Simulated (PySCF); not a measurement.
# C2H4CaO2: results and run times by method

C2H4CaO2 has 9 atoms, and is taken here with a charge of +2 and with spin multiplicity 1. A run at the PBE0-D3(BJ)/def2-TZVP level (184 basis functions) finished in 5.9 s in PySCF, on 1 thread of an Arm Neoverse V1.

Neighbour distances: Ca–O 2.18 Å, Ca–C 3.04 Å, C–O 1.16 to 1.47 Å, C–H 1.10 to 1.11 Å. Single points, computed with PySCF 2.14.0 (with in-house routines). Settings: def2-TZVP (184 functions); density fitting. Each run used 1 thread of an Arm Neoverse V1.

| Method | Energy (hartree) | HOMO–LUMO gap (eV) | Wall time |
| --- | --- | --- | --- |
| BLYP-D3(BJ) | −906.10088 | 3.02 | 15 s |
| PBE-D3(BJ) | −905.65574 | 3.23 | 15 s |
| B97-2 | −906.13246 | 5.35 | 6.1 s |
| CAM-B3LYP-D3(BJ) | −906.07140 | 7.65 | 6.8 s |
| PBE0-D3(BJ) | −905.70401 | 5.62 | 5.9 s |

With matching settings and hardware, B97-2 took about 0.40 times as long as PBE-D3(BJ). A ratio under one can come from fewer iterations or a quieter host. No ratio to PBE-D3(BJ) is drawn for CAM-B3LYP-D3(BJ) or PBE0-D3(BJ), because of possibly different loads on the hosts.

Times are wall-clock times, each measured once on a host shared with other jobs, which makes it rough. Results belong to these settings; their convergence is not shown here.
